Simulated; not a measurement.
# The cost of calculations on YbCuPb

The system is a crystal of composition YbCuPb. A relaxation of cell and atoms at the r²SCAN level (6 atoms, 9×9×4 k mesh) finished in 30 s, on 8 threads of an Arm Neoverse V2.

Starting cell: 6 atoms, space group P6_3/mmc, edges of 4.732, 4.732 and 7.202 Å, angles of 90°, 90° and 120°, 23.28 Å³ per atom. Relaxations of cell and atoms, run with an electronic-structure code. Settings: a 9×9×4 k mesh; no spin polarisation.

| Method | Basis | Relaxed volume (Å³/atom) | Gap (eV) | Wall time | Hardware | Notes |
| --- | --- | --- | --- | --- | --- | --- |
| PBE | PAW, 420 eV | 23.25 | none | 9.0 s | 8 threads, Intel Xeon 6975P-C (Granite Rapids) | also fields on a grid |
| PBEsol | PAW, 420 eV | 21.70 | none | 11 s | 8 threads, Intel Xeon 6975P-C (Granite Rapids) | also fields on a grid |
| r²SCAN | PAW, 500 eV | 22.51 | none | 30 s | 8 threads, Arm Neoverse V2 |  |

No ratio to PBE is drawn for r²SCAN, since the runs differ in hardware and settings.

The r²SCAN run was launched with `dft run input.yaml --threads 8 --pin off --max-ram 14336MiB --backend cpu --events-out ev --progress --plain --runs-dir out`.

Each time is the wall time of a single run on a host shared with other jobs, which makes it rough. The times of the program are those of a development build of December 2026. Results belong to these settings; their convergence is not shown here.
